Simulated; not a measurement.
How long does CCSD(T) take for C2H6BeGe?

C2H6BeGe (SMILES [BeH][CH2][Ge][CH3]) has 10 atoms, and is taken here as neutral and with spin multiplicity 1. A run at the CCSD(T)/def2-TZVP level (165 basis functions) finished in 72 s, on 2 threads of an Arm Neoverse V1. Every run below took under five minutes.

Neighbour distances: Ge–C 2.02 to 2.04 Å, Be–C 1.67 Å, C–H 1.11 to 1.12 Å, Be–H 1.33 Å. Single points, computed with an electronic-structure code. Each one ran with 2 threads of an Arm Neoverse V1.

Method   Basis                       Energy (hartree)  Correlation energy (hartree)  HOMO–LUMO gap (eV)  Dipole (D)  Wall time  Notes
PBE0     def2-TZVPD (204 functions)  −2171.16886       –                             3.94                0.89        8.4 s      also forces
CCSD(T)  def2-TZVP (165 functions)   −2169.93714       −0.71471                      –                   –           72 s       11 frozen orbitals

No ratio is drawn from the two times, since the runs differ in settings.

Another geometry was used too. Neighbour distances: Ge–C 2.01 to 2.04 Å, Be–C 1.69 Å, C–H 1.09 Å, Be–H 1.28 Å. Single point, run with an electronic-structure code. Settings: def2-SVP (99 functions); no search from other starts. r²SCAN-D4 took 1.8 s on 2 threads of an Arm Neoverse V1. Result: energy −2171.11882 hartree.

The CCSD(T)/def2-TZVP run was launched with:
    dft run input.yaml --threads 2 --pin off --max-ram 4350MiB --events-out events.jsonl --progress --plain --runs-dir runs

Each time is the wall time of a single run on a shared host, where other jobs can slow it. The times of the program are those of a development build of December 2026. Unless noted, its times include a search for a lower state from other starts. Results belong to these settings; their convergence is not shown here.
